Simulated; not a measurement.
# The cost of calculations on C2H7SZn

C2H7SZn has 11 atoms, and is taken here with a charge of +1 and with spin multiplicity 1. A run at the r²SCAN-D4/def2-SVP level (112 basis functions) took 2.4 s, on 2 threads of an Intel Xeon at 2.7 GHz.

Neighbour distances include: Zn–S 2.47 Å, C–S 1.80 Å, C–C 1.33 Å, Zn–H 1.46 Å. No bond of normal length joins C2H5SZn, H and H, which come within 0.85 Å. Single points, computed with an electronic-structure code. Hardware for each run: 2 threads of an Intel Xeon at 2.7 GHz.

| Method | Basis | Energy (hartree) | Wall time | Notes |
| --- | --- | --- | --- | --- |
| r²SCAN-D4 | def2-SVP (112 functions) | −2257.14085 | 2.4 s | no search from other starts |
| HF | STO-3G (44 functions) | −2229.00576 | 1.8 s |  |

No cost ratio is given, since the runs differ in settings.

The r²SCAN-D4/def2-SVP run was launched with `dft run input.yaml --threads 2 --pin off --max-ram 4350MiB --events-out events.jsonl --progress --plain --runs-dir runs`.

Each time is the wall time of a single run on a host shared with other jobs, which makes it rough. The program was a development build of December 2026, and later builds may differ in speed. Unless noted, its times include a search for a lower state from other starts. The results hold for the settings shown, and need not be converged.
